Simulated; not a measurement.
GeSiH5OBr at 4 levels of theory: results, times and hardware

GeSiH5OBr (SMILES [OH][GeH]([SiH3])[Br]) has 9 atoms, and is taken here as neutral and with spin multiplicity 1. A run at the CCSD(T)/def2-SVP level (121 basis functions) needed 51 s, on 2 threads of an Intel Xeon at 2.5 GHz (Skylake/Cascade Lake). Every run below took under a minute.

Neighbour distances include: Ge–Br 2.34 Å, Ge–Si 2.39 Å, Ge–O 1.78 Å, Ge–H 1.53 Å. Single points, run with an electronic-structure code. Each one ran with 2 threads of an Intel Xeon at 2.5 GHz (Skylake/Cascade Lake).

Method   Basis                       Energy (hartree)  Correlation energy (hartree)  Wall time  Notes
MP2      def2-TZVPP (239 functions)  −5015.50942       −0.89840                      25 s       24 frozen orbitals
CCSD(T)  def2-SVP (121 functions)    −5014.62241       −0.79746                      51 s       24 frozen orbitals

No cost ratio is given, since the runs differ in settings.

Neighbour distances at the start include: Ge–Br 2.25 Å, Ge–Si 2.29 Å, Ge–O 1.79 Å, Ge–H 1.57 Å. Geometry optimisation, computed with an electronic-structure code. Settings: def2-SVP (121 functions). PBE0 took 42 s on 2 threads of an Arm Neoverse V1. Result: energy −5017.45682 hartree, dipole 1.57 D.

Another geometry was used too. Neighbour distances include: Ge–Br 2.33 Å, Ge–Si 2.38 Å, Ge–O 1.76 Å, Ge–H 1.53 Å. Single point, run with an electronic-structure code. Settings: def2-SVP (121 functions); no search from other starts. r²SCAN-D4 took 7.3 s on 2 threads of an Intel Xeon at 2.5 GHz (Skylake/Cascade Lake). Result: energy −5018.14093 hartree, HOMO–LUMO gap 5.63 eV.

The CCSD(T)/def2-SVP run was launched with:
    dft run input.yaml --threads 2 --pin off --max-ram 5220MiB --events-out events.jsonl --progress --plain --runs-dir runs

Times are wall-clock times, each measured once on a shared host, where other jobs can slow it. The times of the program are those of a development build of December 2026. Unless noted, its times include a search for a lower state from other starts. Results belong to these settings; their convergence is not shown here.
